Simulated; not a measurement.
# Timings for Mg4Te3: PBE and PBE0

Mg4Te3 has 7 atoms, and is taken here as neutral and with spin multiplicity 3, which need not be its ground state. A run at the PBE0-D4/def2-TZVP level (278 basis functions) needed 74 s, on 4 threads of an Arm Neoverse V1. Every run below took under five minutes.

Neighbour distances: Mg–Te 2.73 to 2.85 Å, Mg–Mg 3.13 to 3.24 Å. Single points, run with an electronic-structure code. Settings: def2-TZVP (278 functions); unrestricted; no search from other starts; core potential. Hardware for each run: 4 threads of an Arm Neoverse V1.
- PBE-D4 (started from an earlier run): 37 s; energy −1604.17382 hartree
- PBE0-D4: 74 s; energy −1604.30396 hartree

No ratio is drawn from the two times, since the runs differ in settings.

The PBE0-D4 run was launched with `dft run in.yaml --threads 4 --pin off --events-out ev --progress --plain --max-ram 4787MiB`.

Times are wall-clock times, each measured once on a host shared with other jobs, which makes it rough. The program was a development build of December 2026, and later builds may differ in speed. Results belong to these settings; their convergence is not shown here.
